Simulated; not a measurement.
# Timings for ScCd15Te16: PBE, HSE06 and more

The system is a supercell of composition ScCd15Te16 with a charge of +1 per cell. A run at the HSE06 level (32 atoms, 1×1×1 shifted k mesh) finished in 51 s, on one NVIDIA H100 GPU and 2 threads of an AMD EPYC 7R13 (Zen 3), building on an earlier run. Every run below took under a minute.

Cell: 32 atoms, edges of 11.356 Å, angles of 109.5°, 35.23 Å³ per atom. Single points with forces, computed with an electronic-structure code. Settings: no spin polarisation. Each run used one NVIDIA H100 GPU and 2 threads of an AMD EPYC 7R13 (Zen 3).

| Method | Basis | k mesh | Gap (eV) | Largest force (eV/Å) | Wall time | Notes |
| --- | --- | --- | --- | --- | --- | --- |
| PBE | PAW (an earlier set), 420 eV | 2×2×2 shifted | 1.85 | 0.036 | 20 s | started from an earlier run; also populations and analysis of states |
| r²SCAN | PAW (an earlier set), 500 eV | 1×1×1 shifted | 2.24 | 0.035 | 18 s |  |
| HSE06 | PAW (an earlier set), 420 eV | 1×1×1 shifted | 2.84 | 0.031 | 51 s | started from an earlier run; also populations and analysis of states |

No ratio to PBE is drawn for r²SCAN or HSE06, since the runs differ in settings. A busy host probably lengthened the runs of r²SCAN and HSE06.

Times are wall-clock times, each measured once on a host shared with other jobs, which makes it rough. Other jobs may have used the GPU too. The program was a development build of December 2026, and later builds may differ in speed. Gaps lie between the cell's highest filled and lowest empty level on the k mesh. The results hold for the settings shown, and need not be converged.
